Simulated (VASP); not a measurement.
How long does r²SCAN take for Ti16PtSi30?

The system is a supercell of composition Ti16PtSi30. A run at the r²SCAN level (47 atoms, 2×2×2 k mesh) took 99 min in VASP, with 1 MPI rank on an Intel Xeon.

Cell: 47 atoms, edges of 9.568, 9.568 and 9.814 Å, angles of 104.3°, 104.3° and 119.7°, 14.48 Å³ per atom. Single points with forces and stress, run with VASP 6.6.1. Settings: a 2×2×2 k mesh; no spin polarisation.

Method  Basis                        Gap (eV)  Pressure (GPa)  Largest force (eV/Å)  Wall time  Hardware                                 Notes
LDA     PAW (Pt, Si, Ti_sv), 400 eV  none      −6.6            0.133                 25 min     1 MPI rank, Intel Xeon (Emerald Rapids)  also fields on a grid
PBE     PAW (Pt, Si, Ti_sv), 400 eV  none      0.2             0.017                 30 min     1 MPI rank, Intel Xeon (Emerald Rapids)
r²SCAN  PAW (Pt, Si, Ti_sv), 440 eV  none      −1.5            0.132                 99 min     1 MPI rank, Intel Xeon                   also fields on a grid

No ratio to PBE is drawn for r²SCAN, since the runs differ in hardware and settings. The time of r²SCAN includes a first step with PBE, which took 43 min.

Each step of the r²SCAN run was launched with:
    mpirun -np 1 vasp_std > vasp.out

Times are wall-clock times, each measured once on a host shared with other jobs, which makes it rough. Results belong to these settings; their convergence is not shown here.
